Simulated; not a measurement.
# CH8GaSbSi at 2 levels of theory: results, times and hardware

CH8GaSbSi (SMILES [CH2]1[SiH2][SbH2+][GaH2-]1) has 12 atoms, and is taken here as neutral and with spin multiplicity 1. A run at the r²SCAN-D4/def2-SVP level (130 basis functions) finished in 2.9 s, on 2 threads of an Intel Xeon Platinum 8259CL (Cascade Lake). Every run below took under ten seconds.

Neighbour distances include: Ga–Sb 3.00 Å, Si–Sb 2.55 Å, Ga–C 2.02 Å, Si–C 1.91 Å. Single points, computed with an electronic-structure code. Hardware for each run: 2 threads of an Intel Xeon Platinum 8259CL (Cascade Lake).

| Method | Basis | Energy (hartree) | Wall time | Notes |
| --- | --- | --- | --- | --- |
| r²SCAN-D4 | def2-SVP (130 functions) | −2497.14900 | 2.9 s | no search from other starts; core potential |
| HF | STO-3G (67 functions) | −8479.91660 | 1.2 s |  |

No cost ratio is given, since the runs differ in settings.

The r²SCAN-D4/def2-SVP run was launched with `dft run input.yaml --threads 2 --pin off --max-ram 4350MiB --events-out events.jsonl --progress --plain --runs-dir runs`.

Each time is the wall time of a single run on a shared host, where other jobs can slow it. The program was a development build of December 2026, and later builds may differ in speed. Unless noted, its times include a search for a lower state from other starts. The results hold for the settings shown, and need not be converged.
